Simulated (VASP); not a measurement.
# La3TaO4Cl6 at 2 levels of theory: results, times and hardware

The system is a periodic cell of composition La3TaO4Cl6. A run at the r²SCAN level (28 atoms, 2×2×6 k mesh) finished in 8.3 min in VASP, on one NVIDIA H100 GPU and 4 MPI ranks on an AMD EPYC 7R13 (Zen 3).

Cell: 28 atoms, space group P6_3/m, edges of 13.006, 13.006 and 4.015 Å, angles of 90°, 90° and 120°, 21.01 Å³ per atom. Single points with forces, stress and field gradients, computed with VASP 6.6.1. Settings: a 2×2×6 k mesh; no spin polarisation.
- PBE (plane waves to 520 eV with PAW (Cl, La, O, Ta_pv)): 2.9 min on one NVIDIA H100 GPU and 1 MPI rank on an AMD EPYC 7R13 (Zen 3); gap 3.59 eV, pressure −0.1 GPa, largest force 0.090 eV/Å
- r²SCAN (plane waves to 580 eV with PAW (Cl, La, O, Ta_pv)): 8.3 min on one NVIDIA H100 GPU and 4 MPI ranks on an AMD EPYC 7R13 (Zen 3); gap 4.03 eV, pressure −1.6 GPa, largest force 0.432 eV/Å

No cost ratio is given, since the runs differ in hardware and settings. The time of r²SCAN includes a first step with PBE, which took 3.0 min. A busy host probably lengthened the run of r²SCAN.

Each step of the r²SCAN run was launched with `mpirun -np 4 vasp_std > vasp.out`.

Each time is the wall time of a single run on a host shared with other jobs, which makes it rough. Other jobs may have used the GPU too. Gaps are read on the k mesh, which can miss the band edges. Results belong to these settings; their convergence is not shown here.
